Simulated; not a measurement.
The cost of calculations on ThTe2I2

The system is a crystal of composition ThTe2I2. A run at the r²SCAN level (10 atoms, 4×4×4 k mesh) finished in 52 s, on 4 threads of an Intel Xeon Platinum 8375C (Ice Lake). Every run below took under a minute.

Cell: 10 atoms, space group C2/m, edges of 7.859, 8.268 and 8.224 Å, angles of 84.9°, 61.5° and 79.2°, 46.12 Å³ per atom. Single points with forces, stress and populations, computed with an electronic-structure code. Settings: a 4×4×4 k mesh; no spin polarisation. Each run used 4 threads of an Intel Xeon Platinum 8375C (Ice Lake).

Method  Basis        Gap (eV)  Pressure (GPa)  Largest force (eV/Å)  Wall time  Notes
LDA     PAW, 420 eV  1.07      −2.5            0.348                 39 s
PBEsol  PAW, 420 eV  1.10      −1.6            0.242                 36 s
r²SCAN  PAW, 500 eV  1.41      −0.2            0.217                 52 s       also fields on a grid

No ratio to LDA is drawn for r²SCAN, since the runs differ in settings.

The r²SCAN run was launched with:
    dft run input.yaml --threads 4 --pin off --max-ram 6144MiB --backend cpu --events-out ev --progress --plain --runs-dir out

Each time is the wall time of a single run on a host shared with other jobs, which makes it rough. The times of the program are those of a development build of December 2026. Gaps are read on the k mesh, which can miss the band edges. Results belong to these settings; their convergence is not shown here.
